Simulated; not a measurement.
# CH6BPSSi: results and run times by method

CH6BPSSi has 11 atoms, and is taken here as neutral and with spin multiplicity 1. A run at the CCSD(T)/def2-TZVPP level (272 basis functions) finished in 74 s, on 4 threads of an Intel Xeon Platinum 8375C (Ice Lake).

Neighbour distances include: Si–S 2.16 Å, B–S 1.82 Å, B–P 1.90 Å, Si–C 1.86 Å. Single points, computed with an electronic-structure code. Each one ran with 4 threads of an Intel Xeon Platinum 8375C (Ice Lake).

| Method | Basis | Energy (hartree) | Correlation energy (hartree) | HOMO–LUMO gap (eV) | Dipole (D) | Wall time | Notes |
| --- | --- | --- | --- | --- | --- | --- | --- |
| BLYP-D4 | def2-TZVPP (272 functions) | −1095.68319 | – | 4.05 | – | 1.9 s |  |
| revPBE-D4 | def2-TZVPP (272 functions) | −1095.52895 | – | 4.05 | – | 1.9 s |  |
| B97M-V | def2-TZVPP (272 functions) | −1095.47058 | – | 4.64 | – | 7.5 s |  |
| r²SCAN-D4 | def2-TZVPP (272 functions) | −1095.59567 | – | 4.50 | 1.71 | 4.0 s | also forces |
| HSE06-D4 | def2-TZVPP (272 functions) | −1095.22349 | – | 5.21 | – | 3.2 s |  |
| PBE0-D4 | def2-TZVPP (272 functions) | −1095.24954 | – | 5.98 | – | 2.9 s |  |
| r²SCAN0-D4 | def2-TZVPP (272 functions) | −1095.58050 | – | 6.28 | – | 4.4 s |  |
| PBE-QIDH | def2-TZVPP (272 functions) | −1094.97196 | – | – | – | 4.9 s | 17 frozen orbitals |
| MP2 | def2-QZVPP (504 functions) | −1094.15922 | −0.77008 | – | – | 18 s | 17 frozen orbitals |
| RPA@PBE | def2-TZVPP (272 functions) | −1094.55333 | −1.26184 | – | – | 4.2 s | 17 frozen orbitals |
| CCSD(T) | def2-TZVPP (272 functions) | −1094.17275 | −0.81592 | – | – | 74 s | 17 frozen orbitals |

On like hardware and at like settings, PBE-QIDH/def2-TZVPP took about 2.6 times as long as BLYP-D4/def2-TZVPP, RPA@PBE/def2-TZVPP about 2.2 times and CCSD(T)/def2-TZVPP about 39 times. No ratio to BLYP-D4/def2-TZVPP is drawn for r²SCAN-D4/def2-TZVPP or MP2/def2-QZVPP, since the runs differ in settings.

The CCSD(T)/def2-TZVPP run was launched with `dft run in.yaml --threads 4 --pin off --events-out ev --progress --plain --max-ram 10444MiB`.

Each time is the wall time of a single run on a host shared with other jobs, which makes it rough. The times of the program are those of a development build of December 2026. Unless noted, its times include a search for a lower state from other starts. The results hold for the settings shown, and need not be converged.
